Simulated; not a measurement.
# How long does CCSDTQ take for GeAsH2?

GeAsH2 has 4 atoms, and is taken here with a charge of +1 and with spin multiplicity 5, which need not be its ground state. A run at the CCSDTQ/cc-pVDZ level (64 basis functions) needed 48 s, on one NVIDIA H100 GPU and 2 threads of an AMD EPYC 7R13 (Zen 3). Every run below took under five minutes.

Neighbour distances: Ge–As 2.51 Å, As–H 1.53 Å, Ge–H 1.56 Å. Single points, computed with an electronic-structure code.

| Method | Basis | Energy (hartree) | Correlation energy (hartree) | Wall time | Hardware | Notes |
| --- | --- | --- | --- | --- | --- | --- |
| PBE | cc-pVTZ (114 functions) | −4313.03627 | – | 10 s | 1 × NVIDIA H100 + 2 threads, AMD EPYC 7R13 (Zen 3) | unrestricted |
| r²SCAN | cc-pVTZ (114 functions) | −4313.67292 | – | 15 s | 1 × NVIDIA H100 + 2 threads, AMD EPYC 7R13 (Zen 3) | unrestricted |
| HF | cc-pVTZ (114 functions) | −4310.42700 | – | 6.5 s | 1 thread, AMD EPYC 7R13 (Zen 3) | unrestricted |
| B3LYP | cc-pVTZ (114 functions) | −4313.77685 | – | 13 s | 1 × NVIDIA H100 + 2 threads, AMD EPYC 7R13 (Zen 3) | unrestricted |
| PBE0 | cc-pVTZ (114 functions) | −4313.15768 | – | 12 s | 1 × NVIDIA H100 + 2 threads, AMD EPYC 7R13 (Zen 3) | unrestricted |
| ωB97M-V | cc-pVTZ (114 functions) | −4313.44272 | – | 16 s | 1 × NVIDIA H100 + 2 threads, AMD EPYC 7R13 (Zen 3) | unrestricted |
| B2PLYP | cc-pVTZ (114 functions) | −4312.86232 | – | 9.0 s | 1 × NVIDIA H100 + 2 threads, AMD EPYC 7R13 (Zen 3) | 28 frozen orbitals; unrestricted |
| RPA@PBE | cc-pVTZ (114 functions) | −4310.73408 | −0.35257 | 11 s | 1 × NVIDIA H100 + 2 threads, AMD EPYC 7R13 (Zen 3) | 28 frozen orbitals; unrestricted |
| CCSD(T) | cc-pVTZ (114 functions) | −4310.62359 | −0.19659 | 18 s | 1 × NVIDIA H100 + 2 threads, AMD EPYC 7R13 (Zen 3) | 28 frozen orbitals; unrestricted |
| CCSDT(Q) | cc-pVTZ (114 functions) | −4310.62536 | −0.19836 | 3.0 min | 1 × NVIDIA H100 + 2 threads, AMD EPYC 7R13 (Zen 3) | 28 frozen orbitals; unrestricted |
| CCSDTQ | cc-pVDZ (64 functions) | −4310.44240 | −0.16956 | 48 s | 1 × NVIDIA H100 + 2 threads, AMD EPYC 7R13 (Zen 3) | 28 frozen orbitals; restricted open-shell |

No ratio to PBE/cc-pVTZ is drawn for the higher levels, because of different settings or searches for a lower state. CCSDT(Q)/cc-pVTZ lies 1.77 millihartree below CCSD(T)/cc-pVTZ.

The CCSDTQ/cc-pVDZ run was launched with `dft run in.yaml --threads 2 --pin off --events-out ev --progress --plain --max-ram 24576MiB --backend cuda --devices 0, --max-vram 18GiB`.

Times are wall-clock times, each measured once on a host shared with other jobs, which makes it rough. Other jobs may have used the GPU too. The times of the program are those of a development build of December 2026. Unless noted, its times include a search for a lower state from other starts. The results hold for the settings shown, and need not be converged.
